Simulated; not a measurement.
# The cost of calculations on CH4OSe

CH4OSe (SMILES C[Se]O) has 7 atoms, and is taken here as neutral and with spin multiplicity 1. A run at the CCSD(T)/def2-TZVPP level (166 basis functions) needed 42 s, on 2 threads of an AMD EPYC 7R43 (Zen 3). Every run below took under a minute.

Neighbour distances: Se–O 1.80 Å, C–Se 1.93 Å, O–H 0.96 Å, C–H 1.09 Å. Single points, run with an electronic-structure code. Settings: def2-TZVPP (166 functions). Each one ran with 2 threads of an AMD EPYC 7R43 (Zen 3).

| Method | Energy (hartree) | Correlation energy (hartree) | HOMO–LUMO gap (eV) | Wall time | Notes |
| --- | --- | --- | --- | --- | --- |
| PBE-D4 | −2516.83039 | – | – | 1.4 s |  |
| r²SCAN-D4 | −2517.24656 | – | – | 2.7 s |  |
| B3LYP-D4 | −2517.36766 | – | – | 2.1 s |  |
| PBE0-D4 | −2516.90931 | – | 5.59 | 2.1 s |  |
| ωB97M-V | −2517.13601 | – | – | 6.0 s |  |
| CCSD(T) | −2515.67110 | −0.74392 | – | 42 s | 11 frozen orbitals |

With matching settings and hardware, r²SCAN-D4 took about 2.0 times as long as PBE-D4, ωB97M-V about 4.5 times and CCSD(T) about 31 times.

The CCSD(T) run was launched with `dft run in.yaml --threads 2 --pin off --events-out ev --progress --plain --max-ram 4352MiB`.

Times are wall-clock times, each measured once on a shared host, where other jobs can slow it. The times of the program are those of a development build of December 2026. Unless noted, its times include a search for a lower state from other starts. The results hold for the settings shown, and need not be converged.
